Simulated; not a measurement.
The cost of calculations on C5H8FN

C5H8FN (SMILES C=C(F)C=C(C)N) has 15 atoms, and is taken here as neutral and with spin multiplicity 3, which need not be its ground state. A run at the PBE0/def2-SVPD level (207 basis functions) needed 33 s, on 2 threads of an Intel Xeon at 2.5 GHz (Skylake/Cascade Lake). Every run below took under a minute.

Neighbour distances include: C–F 1.36 Å, C–N 1.37 Å, C–C 1.34 to 1.50 Å, N–H 1.01 Å. Single point, run with an electronic-structure code. Settings: def2-SVPD (207 functions); unrestricted. PBE0 took 33 s on 2 threads of an Intel Xeon at 2.5 GHz (Skylake/Cascade Lake). Result: energy −349.17956 hartree.

Another geometry was used too. Neighbour distances include: C–F 1.37 Å, C–N 1.36 Å, C–C 1.33 to 1.50 Å, N–H 1.00 Å. Single point, run with an electronic-structure code. Settings: def2-SVP (138 functions); unrestricted; no search from other starts. r²SCAN-D4 took 12 s on 2 threads of an Intel Xeon at 2.5 GHz (Skylake/Cascade Lake). Result: energy −349.35597 hartree.

The PBE0/def2-SVPD run was launched with:
    dft run input.yaml --threads 2 --pin off --max-ram 5220MiB --events-out events.jsonl --progress --plain --runs-dir runs

Times are wall-clock times, each measured once on a shared host, where other jobs can slow it. The program was a development build of December 2026, and later builds may differ in speed. Unless noted, its times include a search for a lower state from other starts. Results belong to these settings; their convergence is not shown here.
